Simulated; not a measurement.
What PBE and B3LYP cost for CH6GeSi

CH6GeSi has 9 atoms, and is taken here with a charge of −1 and with spin multiplicity 2. A run at the B3LYP/def2-SVP level (94 basis functions) finished in 6.0 s, on 1 thread of an Arm Neoverse V2.

Neighbour distances include: Ge–Si 2.73 Å, Ge–C 2.07 Å, Si–C 1.88 Å, Ge–H 1.59 to 1.61 Å. Single points, computed with an electronic-structure code. Settings: def2-SVP (94 functions); unrestricted. Hardware for each run: 1 thread of an Arm Neoverse V2.

Method  Energy (hartree)  Wall time
PBE     −2407.24971       4.8 s
B3LYP   −2407.84856       6.0 s

No ratio is drawn from the two times, because of searches for a lower state.

The B3LYP run was launched with:
    dft run job.yaml --threads 1 --pin off --max-ram 3480MiB --events-out events.jsonl --progress --plain --runs-dir runs

Each time is the wall time of a single run on a shared host, where other jobs can slow it. The program was a development build of December 2026, and later builds may differ in speed. Unless noted, its times include a search for a lower state from other starts. Results belong to these settings; their convergence is not shown here.
